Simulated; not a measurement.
# Timings for BAsH: PBE, CCSD(T) and more

BAsH has 3 atoms, and is taken here with a charge of +1 and with spin multiplicity 1. A run at the CCSD(T)/def2-QZVPP level (176 basis functions) finished in 76 s, on 1 thread of an Arm Neoverse V1. Every run below took under five minutes.

Neighbour distances: B–As 1.80 Å, As–H 1.70 Å, B–H 1.39 Å. Single points, computed with an electronic-structure code. Settings: def2-QZVPP (176 functions). Each one ran with 1 thread of an Arm Neoverse V1.

| Method | Energy (hartree) | Correlation energy (hartree) | Wall time | Notes |
| --- | --- | --- | --- | --- |
| BLYP | −2260.95720 | – | 42 s | unrestricted |
| PBE | −2260.53379 | – | 38 s | unrestricted |
| B97M-V | −2260.50126 | – | 3.2 min | unrestricted |
| r²SCAN | −2260.88154 | – | 84 s | unrestricted |
| HF | −2259.09749 | – | 24 s | unrestricted |
| B3LYP | −2260.95130 | – | 47 s | unrestricted |
| PBE0 | −2260.59640 | – | 52 s | unrestricted |
| ωB97M-V | −2260.76220 | – | 2.1 min | unrestricted |
| B2PLYP | −2260.46649 | – | 47 s | 15 frozen orbitals; unrestricted |
| CCSD(T) | −2259.30257 | −0.26381 | 76 s | 15 frozen orbitals |

No ratio to PBE is drawn for the higher levels, because of different settings or searches for a lower state. ⟨S²⟩ of the unrestricted determinant reaches 1.05, against 0.00 for a pure spin state.

The CCSD(T) run was launched with `dft run in.yaml --threads 1 --pin off --events-out ev --progress --plain --max-ram 2393MiB`.

Each time is the wall time of a single run on a host shared with other jobs, which makes it rough. The program was a development build of December 2026, and later builds may differ in speed. Unless noted, its times include a search for a lower state from other starts. Results belong to these settings; their convergence is not shown here.
